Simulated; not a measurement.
# What PBEsol and HSE06 cost for MgCdO2

The system is a periodic cell of composition MgCdO2. A run at the HSE06 level (64 atoms, 1×1×1 shifted k mesh) took 3.3 min, on 8 threads of an Intel Xeon Platinum 8488C (Sapphire Rapids). Every run below took under five minutes.

Cell: 64 atoms, space group P1, edges of 8.969 Å, angles of 90°, 11.27 Å³ per atom. Single point with forces, populations and analysis of states, run with an electronic-structure code. Settings: plane waves to 420 eV with PAW; a 1×1×1 shifted k mesh; no spin polarisation; symmetry off. HSE06 took 3.3 min on 8 threads of an Intel Xeon Platinum 8488C (Sapphire Rapids). Result: gap 3.62 eV, largest force 0.137 eV/Å.

Starting cell: 64 atoms, space group P1, edges of 8.905 Å, angles of 90°, 11.03 Å³ per atom. Relaxation of the atoms and part of the cell, computed with an electronic-structure code. Further output: populations. Settings: plane waves to 420 eV with PAW; a 1×1×1 shifted k mesh; no spin polarisation; symmetry off. PBEsol took 48 s on 8 threads of an Intel Xeon Platinum 8488C (Sapphire Rapids). Result: relaxed volume 11.27 Å³/atom, gap 2.15 eV.

The HSE06 run was launched with `dft run in.yaml --threads 8 --pin off --max-ram 15200MiB --runs-dir r --events-out ev --progress --plain`.

Each time is the wall time of a single run on a host shared with other jobs, which makes it rough. The times of the program are those of a development build of December 2026. Gaps are read on the k mesh, which can miss the band edges. The 1×1×1 mesh is coarse, and a denser one would cost more. Results belong to these settings; their convergence is not shown here.
